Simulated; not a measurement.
# C4H11BOSi: results and run times by method

C4H11BOSi (SMILES C=C(C)[SiH2]OBC) has 18 atoms, and is taken here as neutral and with spin multiplicity 1. A run at the CCSD(T)/def2-SVP level (157 basis functions) took 38 s, on 4 threads of an Arm Neoverse V1. Every run below took under a minute.

Neighbour distances include: Si–O 1.68 Å, Si–C 1.87 Å, B–O 1.36 Å, C–C 1.34 to 1.51 Å. Single points, run with an electronic-structure code. Each run used 4 threads of an Arm Neoverse V1.

| Method | Basis | Energy (hartree) | Correlation energy (hartree) | Wall time | Notes |
| --- | --- | --- | --- | --- | --- |
| MP2 | def2-TZVPP (382 functions) | −547.68350 | −1.13115 | 11 s | 11 frozen orbitals |
| CCSD(T) | def2-SVP (157 functions) | −547.18329 | −1.02839 | 38 s | 11 frozen orbitals |

No cost ratio is given, since the runs differ in settings.

Another geometry was used too. Neighbour distances include: Si–O 1.62 Å, Si–C 1.89 Å, B–O 1.32 Å, C–C 1.33 to 1.50 Å. Single point, computed with an electronic-structure code. Settings: def2-SVP (157 functions); no search from other starts. r²SCAN-D4 took 2.2 s on 4 threads of an Arm Neoverse V1. Result: energy −548.20548 hartree.

The CCSD(T)/def2-SVP run was launched with `dft run input.yaml --threads 4 --pin off --max-ram 7830MiB --events-out events.jsonl --progress --plain --runs-dir runs`.

Times are wall-clock times, each measured once on a host shared with other jobs, which makes it rough. The times of the program are those of a development build of December 2026. Unless noted, its times include a search for a lower state from other starts. The results hold for the settings shown, and need not be converged.
